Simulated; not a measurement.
# The cost of calculations on Na10Br10

Na10Br10 has 20 atoms, and is taken here as neutral and with spin multiplicity 1. A run at the PBE0-D4/def2-TZVP level (800 basis functions) finished in 9.0 min, on 8 threads of an AMD EPYC, building on an earlier run. Every run below took under ten minutes.

Neighbour distances: Na–Br 2.78 to 2.92 Å, Na–Na 3.53 to 3.90 Å. Single points, computed with an electronic-structure code. Settings: no search from other starts; density fitting; started from an earlier run. Each one ran with 8 threads of an AMD EPYC.

| Method | Basis | Energy (hartree) | HOMO–LUMO gap (eV) | Wall time |
| --- | --- | --- | --- | --- |
| PBE-D4 | def2-TZVP (800 functions) | −27360.78690 | 4.69 | 2.6 min |
| r²SCAN-D4 | def2-SVP (470 functions) | −27361.83756 | 5.58 | 2.6 min |
| PBE0-D4 | def2-TZVP (800 functions) | −27361.85972 | 6.52 | 9.0 min |

No ratio to PBE-D4/def2-TZVP is drawn for r²SCAN-D4/def2-SVP or PBE0-D4/def2-TZVP, because of different settings or a start from an earlier run.

The PBE0-D4/def2-TZVP run was launched with `dft run in.yaml --threads 8 --pin off --events-out ev --progress --plain --max-ram 19148MiB`.

Each time is the wall time of a single run on a shared host, where other jobs can slow it. The program was a development build of December 2026, and later builds may differ in speed. The results hold for the settings shown, and need not be converged.
